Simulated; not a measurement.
# C3H8Si: results and run times by method

C3H8Si (SMILES CC1C[SiH2]1) has 12 atoms, and is taken here as neutral and with spin multiplicity 3, which need not be its ground state. A run at the r²SCAN0/aug-cc-pVDZ level (168 basis functions) finished in 21 s, on 2 threads of an Arm Neoverse V1.

Neighbour distances: Si–C 1.85 Å, C–C 1.51 to 1.54 Å, Si–H 1.48 Å, C–H 1.09 to 1.10 Å. Single point with forces, computed with an electronic-structure code. Settings: 6-31++G** (124 functions); unrestricted. LC-ωPBE took 12 s on 2 threads of an Arm Neoverse V1. Result: energy −408.22819 hartree, dipole 3.94 D.

Another geometry was used too. Neighbour distances: Si–C 1.90 to 1.92 Å, C–C 1.48 to 1.61 Å, Si–H 1.47 to 1.48 Å, C–H 0.96 to 1.17 Å. The geometry need not be a minimum. Single point, computed with an electronic-structure code. Settings: aug-cc-pVDZ (168 functions); unrestricted. r²SCAN0 took 21 s on 2 threads of an Arm Neoverse V1. Result: energy −408.28009 hartree.

The r²SCAN0/aug-cc-pVDZ run was launched with `dft run in.yaml --threads 2 --pin off --events-out ev --progress --plain --max-ram 4352MiB`.

Times are wall-clock times, each measured once on a shared host, where other jobs can slow it. The times of the program are those of a development build of December 2026. Unless noted, its times include a search for a lower state from other starts. Results belong to these settings; their convergence is not shown here.
